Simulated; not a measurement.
The cost of calculations on AlPNH

AlPNH has 4 atoms, and is taken here as neutral and with spin multiplicity 3, which need not be its ground state. A run at the CCSDT(Q)/cc-pVDZ level (55 basis functions) took 2.8 min, on 1 thread of an Arm Neoverse V1.

Neighbour distances: Al–P 2.30 Å, P–N 1.68 Å, Al–N 1.77 Å, Al–H 1.57 Å. The geometry need not be a minimum. Single points, run with an electronic-structure code. Hardware for each run: 1 thread of an Arm Neoverse V1.

Method          Basis                   Energy (hartree)  Correlation energy (hartree)  Dipole (D)  Wall time  Notes
PBE             cc-pVDZ (55 functions)  −638.69493        –                             –           2.4 s      unrestricted
r²SCAN          cc-pVDZ (55 functions)  −638.97124        –                             3.00        6.0 s      unrestricted; also forces
HF              cc-pVDZ (55 functions)  −637.61723        –                             –           1.1 s      unrestricted
B3LYP           cc-pVDZ (55 functions)  −639.08483        –                             –           2.9 s      unrestricted
CAM-B3LYP       cc-pVDZ (55 functions)  −639.02754        –                             –           3.3 s      unrestricted
HSE06           cc-pVDZ (55 functions)  −638.72778        –                             –           2.8 s      unrestricted
B2PLYP          cc-pVDZ (55 functions)  −638.74635        –                             –           2.5 s      11 frozen orbitals; unrestricted
MP2             cc-pVDZ (55 functions)  −637.91998        −0.30281                      –           0.81 s     11 frozen orbitals; unrestricted; no search from other starts; density fitting; also forces
RPA@PBE         cc-pVDZ (55 functions)  −638.11148        −0.52809                      –           3.2 s      11 frozen orbitals; unrestricted
SC-NEVPT2(4,6)  6-31G (37 functions)    −637.65966        –                             –           2.9 s      restricted open-shell; also forces
CCSD(T)         cc-pVDZ (55 functions)  −637.96510        −0.34787                      –           11 s       11 frozen orbitals; unrestricted; also forces
CCSDT(Q)        cc-pVDZ (55 functions)  −637.96826        −0.35102                      –           2.8 min    11 frozen orbitals; unrestricted

No ratio to PBE/cc-pVDZ is drawn for the higher levels, because of different settings or searches for a lower state. CCSDT(Q)/cc-pVDZ lies 3.16 millihartree below CCSD(T)/cc-pVDZ.

The CCSDT(Q)/cc-pVDZ run was launched with:
    dft run in.yaml --threads 1 --pin off --events-out ev --progress --plain --max-ram 2393MiB

Times are wall-clock times, each measured once on a host shared with other jobs, which makes it rough. The times of the program are those of a development build of December 2026. Unless noted, its times include a search for a lower state from other starts. The results hold for the settings shown, and need not be converged.
